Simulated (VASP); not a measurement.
# Timings for Al8HCl23: PBE and r²SCAN

The system is a supercell of composition Al8HCl23. A run at the r²SCAN level (32 atoms, 3×3×3 k mesh) needed 6.8 min in VASP, on one NVIDIA H100 GPU and 4 MPI ranks on an AMD EPYC 7R13 (Zen 3).

Cell: 32 atoms, edges of 11.939, 11.939 and 9.775 Å, angles of 114.9°, 114.9° and 118°, 22.09 Å³ per atom. Single points with forces and stress, run with VASP 6.6.1. Settings: a 3×3×3 k mesh; no spin polarisation.

| Method | Basis | Gap (eV) | Pressure (GPa) | Largest force (eV/Å) | Wall time | Hardware | Notes |
| --- | --- | --- | --- | --- | --- | --- | --- |
| PBE | PAW (Al, Cl, H), 400 eV | 4.82 | 1.3 | 0.028 | 32 min | 1 MPI rank, Intel Xeon |  |
| r²SCAN | PAW (Al, Cl, H), 440 eV | 5.49 | −0.6 | 0.180 | 6.8 min | 1 × NVIDIA H100 + 4 MPI ranks, AMD EPYC 7R13 (Zen 3) | also field gradients |

No cost ratio is given, since the runs differ in hardware and settings. The time of r²SCAN includes a first step with PBE, which took 2.8 min. A busy host probably lengthened the run of r²SCAN.

Each step of the r²SCAN run was launched with `mpirun -np 4 vasp_std > vasp.out`.

Each time is the wall time of a single run on a host shared with other jobs, which makes it rough. Other jobs may have used the GPU too. Gaps lie between the cell's highest filled and lowest empty level on the k mesh. The results hold for the settings shown, and need not be converged.
